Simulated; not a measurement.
# How long does CCSD(T) take for C4H7N?

C4H7N (SMILES CCN1C=C1) has 12 atoms, and is taken here as neutral and with spin multiplicity 1. A run at the CCSD(T)/def2-TZVPP level (253 basis functions) needed 2.3 min, on 4 threads of an Arm Neoverse V2. Every run below took under five minutes.

Neighbour distances: C–N 1.48 to 1.49 Å, C–C 1.27 to 1.52 Å, C–H 1.07 to 1.10 Å. Single points, computed with an electronic-structure code. Hardware for each run: 4 threads of an Arm Neoverse V2.

| Method | Basis | Energy (hartree) | Correlation energy (hartree) | HOMO–LUMO gap (eV) | Dipole (D) | Wall time | Notes |
| --- | --- | --- | --- | --- | --- | --- | --- |
| LDA | def2-TZVPP (253 functions) | −209.41147 | – | 3.11 | – | 1.1 s |  |
| BLYP-D4 | def2-TZVPP (253 functions) | −211.25000 | – | 3.23 | – | 2.0 s |  |
| B97M-V | def2-TZVPP (253 functions) | −211.32208 | – | 3.87 | – | 8.0 s |  |
| r²SCAN-D4 | def2-TZVPP (253 functions) | −211.19833 | – | 3.68 | 1.61 | 4.3 s | also forces |
| BHLYP-D4 | def2-TZVPP (253 functions) | −211.19538 | – | 7.89 | – | 2.6 s |  |
| HSE06-D4 | def2-TZVPP (253 functions) | −211.06320 | – | 4.81 | – | 2.7 s |  |
| PBE0-D4 | def2-TZVPP (253 functions) | −211.07613 | – | 5.60 | – | 2.4 s |  |
| B2PLYP | def2-TZVPP (253 functions) | −211.13537 | – | – | – | 5.5 s | 5 frozen orbitals |
| MP2 | def2-QZVPP (495 functions) | −210.86235 | −0.93083 | – | – | 25 s | 5 frozen orbitals |
| RPA@PBE | def2-TZVPP (253 functions) | −211.29387 | −1.41859 | – | – | 5.0 s | 5 frozen orbitals |
| CCSD(T) | def2-TZVPP (253 functions) | −210.87254 | −0.95088 | – | – | 2.3 min | 5 frozen orbitals |

On like hardware and at like settings, B2PLYP/def2-TZVPP took about 4.8 times as long as LDA/def2-TZVPP, RPA@PBE/def2-TZVPP about 4.3 times and CCSD(T)/def2-TZVPP about 120 times. No ratio to LDA/def2-TZVPP is drawn for r²SCAN-D4/def2-TZVPP or MP2/def2-QZVPP, since the runs differ in settings.

The CCSD(T)/def2-TZVPP run was launched with `dft run in.yaml --threads 4 --pin off --events-out ev --progress --plain --max-ram 10444MiB`.

Each time is the wall time of a single run on a host shared with other jobs, which makes it rough. The times of the program are those of a development build of December 2026. Unless noted, its times include a search for a lower state from other starts. Results belong to these settings; their convergence is not shown here.
